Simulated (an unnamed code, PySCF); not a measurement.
Timings for GaH2O: PBE, CCSDT(Q) and more

GaH2O has 4 atoms, and is taken here as neutral and with spin multiplicity 2. A run at the CCSDT(Q)/cc-pVTZ level (101 basis functions) needed 17 s in the unnamed code, on one NVIDIA H100 GPU and 2 threads of an AMD EPYC 7R13 (Zen 3). Every run below took under five minutes.

Neighbour distances: Ga–O 1.93 Å, Ga–H 1.76 Å, O–H 0.97 Å. Single points, computed with the unnamed code. Settings: unrestricted.

Method    Basis                    Energy (hartree)  Correlation energy (hartree)  Dipole (D)  Wall time  Hardware                                            Notes
PBE       cc-pVTZ (101 functions)  −2000.92097       –                             –           1.5 s      1 × NVIDIA H100 + 2 threads, AMD EPYC 7R13 (Zen 3)
r²SCAN    cc-pVTZ (101 functions)  −2001.24142       –                             1.55        2.0 s      1 × NVIDIA H100 + 2 threads, AMD EPYC 7R13 (Zen 3)  also forces
HF        cc-pVTZ (101 functions)  −1999.27945       –                             –           2.1 s      1 thread, AMD EPYC 7R13 (Zen 3)
B3LYP     cc-pVTZ (101 functions)  −2001.34538       –                             –           2.5 s      1 × NVIDIA H100 + 2 threads, AMD EPYC 7R13 (Zen 3)
r²SCAN0   cc-pVTZ (101 functions)  −2001.19816       –                             –           2.6 s      1 × NVIDIA H100 + 2 threads, AMD EPYC 7R13 (Zen 3)
ωB97M-V   cc-pVTZ (101 functions)  −2001.15366       –                             1.80        3.8 s      1 × NVIDIA H100 + 2 threads, AMD EPYC 7R13 (Zen 3)  also forces
B2PLYP    cc-pVTZ (101 functions)  −2000.82606       –                             –           2.9 s      1 × NVIDIA H100 + 2 threads, AMD EPYC 7R13 (Zen 3)  15 frozen orbitals
MP2       STO-3G (25 functions)    −1975.95194       −0.05355                      –           1.9 s      1 thread, Intel Xeon Platinum 8375C (Ice Lake)      15 frozen orbitals; also forces
RPA@PBE   cc-pVTZ (101 functions)  −1999.77125       −0.53525                      –           2.3 s      1 × NVIDIA H100 + 2 threads, AMD EPYC 7R13 (Zen 3)  15 frozen orbitals
CCSD(T)   cc-pVDZ (51 functions)   −1999.45417       −0.27648                      –           7.5 s      1 thread, Intel Xeon Platinum 8375C (Ice Lake)      15 frozen orbitals; also forces
CCSDT(Q)  cc-pVTZ (101 functions)  −1999.62449       −0.34502                      –           17 s       1 × NVIDIA H100 + 2 threads, AMD EPYC 7R13 (Zen 3)  15 frozen orbitals

No ratio to PBE/cc-pVTZ is drawn for the higher levels, because of different hardware or settings or searches for a lower state. A busy host probably lengthened the run of B3LYP/cc-pVTZ.

Another geometry was used too. Neighbour distances: Ga–O 1.80 Å, Ga–H 1.60 Å, O–H 0.96 Å. Single points, computed with PySCF 2.14.0. Settings: def2-SVPD (77 functions); unrestricted. Each one ran with 1 thread of an Arm Neoverse V2.

Method   Energy (hartree)  Correlation energy (hartree)  Dipole (D)  Notes
PBE      −2000.59293       –                             1.43
r²SCAN   −2000.92004       –                             1.52
ωB97M-V  −2000.83337       –                             1.68
B2PLYP   −2000.53410       –                             –           10 frozen orbitals
CCSD(T)  −1999.38596       −0.41882                      –           10 frozen orbitals

No ratio to PBE is drawn for the higher levels, since the runs differ in settings.

The CCSDT(Q)/cc-pVTZ run was launched with:
    dft run in.yaml --threads 2 --pin off --events-out ev --progress --plain --max-ram 16896MiB --backend cuda --devices 0, --max-vram 18GiB

Each time is the wall time of a single run on a shared host, where other jobs can slow it. Other jobs may have used the GPU too. The times of the unnamed code are those of a development build of December 2026. Unless noted, its times include a search for a lower state from other starts. The results hold for the settings shown, and need not be converged.
